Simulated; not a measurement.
# The cost of calculations on H2TeS2

H2TeS2 has 5 atoms, and is taken here as neutral and with spin multiplicity 1. A run at the CCSD(T)/def2-TZVPP level (162 basis functions) needed 52 s, on 2 threads of an Arm Neoverse V2.

Neighbour distances: Te–S 2.34 Å, S–S 2.14 Å, S–H 1.34 to 1.35 Å. Single points, computed with an electronic-structure code. Settings: def2-TZVPP (162 functions); core potential. Each run used 2 threads of an Arm Neoverse V2.
- PBE-D4: 1.6 s; energy −1065.28286 hartree
- r²SCAN-D4: 4.0 s; energy −1065.67122 hartree
- B3LYP-D4: 2.4 s; energy −1065.75326 hartree
- PBE0-D4: 2.8 s; energy −1065.35635 hartree, HOMO–LUMO gap 3.28 eV
- ωB97M-V: 10 s; energy −1065.53805 hartree
- CCSD(T) (14 frozen orbitals): 52 s; energy −1064.08305 hartree, correlation energy −0.86035 hartree

At the same numerical settings on the same kind of machine, r²SCAN-D4 took about 2.6 times as long as PBE-D4, ωB97M-V about 6.5 times and CCSD(T) about 33 times.

The CCSD(T) run was launched with `dft run in.yaml --threads 2 --pin off --events-out ev --progress --plain --max-ram 4352MiB`.

Each time is the wall time of a single run on a shared host, where other jobs can slow it. The program was a development build of December 2026, and later builds may differ in speed. Unless noted, its times include a search for a lower state from other starts. Results belong to these settings; their convergence is not shown here.
